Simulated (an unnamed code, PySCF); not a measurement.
CH3Se2: results and run times by method

CH3Se2 (SMILES C[Se][Se]) has 6 atoms, and is taken here as neutral and with spin multiplicity 2. A run at the CCSD(T)/def2-TZVPP level (169 basis functions) needed 81 s in the unnamed code, on 4 threads of an Intel Xeon Platinum 8488C (Sapphire Rapids).

Neighbour distances: Se–Se 2.23 Å, C–Se 1.95 Å, C–H 1.09 Å. Single points, computed with the unnamed code. Settings: unrestricted. Each one ran with 4 threads of an Intel Xeon Platinum 8488C (Sapphire Rapids).

Method     Basis                       Energy (hartree)  Correlation energy (hartree)  Dipole (D)  Wall time  Notes
BLYP-D4    def2-TZVPP (169 functions)  −4843.10526       –                             –           1.6 s
revPBE-D4  def2-TZVPP (169 functions)  −4842.64894       –                             –           1.6 s
B97M-V     def2-TZVPP (169 functions)  −4842.16246       –                             –           5.5 s
r²SCAN-D4  def2-TZVPP (169 functions)  −4842.99442       –                             2.51        3.5 s      also forces
HSE06-D4   def2-TZVPP (169 functions)  −4842.43093       –                             –           2.9 s
PBE0-D4    def2-TZVPP (169 functions)  −4842.42724       –                             –           2.2 s
ωB97X-V    def2-TZVPP (169 functions)  −4842.57998       –                             –           7.5 s
B2PLYP     def2-TZVPP (169 functions)  −4842.24284       –                             –           3.5 s      19 frozen orbitals
MP2        def2-QZVPP (325 functions)  −4840.73915       −1.31276                      –           24 s       19 frozen orbitals
RPA@PBE    def2-TZVPP (169 functions)  −4840.37328       −1.09586                      –           4.1 s      19 frozen orbitals
CCSD(T)    def2-TZVPP (169 functions)  −4840.07812       −0.74894                      –           81 s       19 frozen orbitals

No ratio to BLYP-D4/def2-TZVPP is drawn for the higher levels, because of different settings or searches for a lower state.

Another geometry was used too. Neighbour distances: Se–Se 2.23 Å, C–Se 1.95 Å, C–H 1.10 Å. Single points, computed with PySCF 2.14.0 (with in-house routines). Settings: def2-TZVP (145 functions); unrestricted; density fitting. Each run used 1 thread of an Arm Neoverse N1.

Method       Energy (hartree)  Dipole (D)
LDA          −4835.84547       2.53
TPSS-D3(BJ)  −4842.91902       2.47
HSE06        −4842.39827       2.43

The CCSD(T)/def2-TZVPP run was launched with:
    dft run in.yaml --threads 4 --pin off --events-out ev --progress --plain --max-ram 10444MiB

Each time is the wall time of a single run on a shared host, where other jobs can slow it. The unnamed code was a development build of December 2026, and later builds may differ in speed. Unless noted, its times include a search for a lower state from other starts. The results hold for the settings shown, and need not be converged.
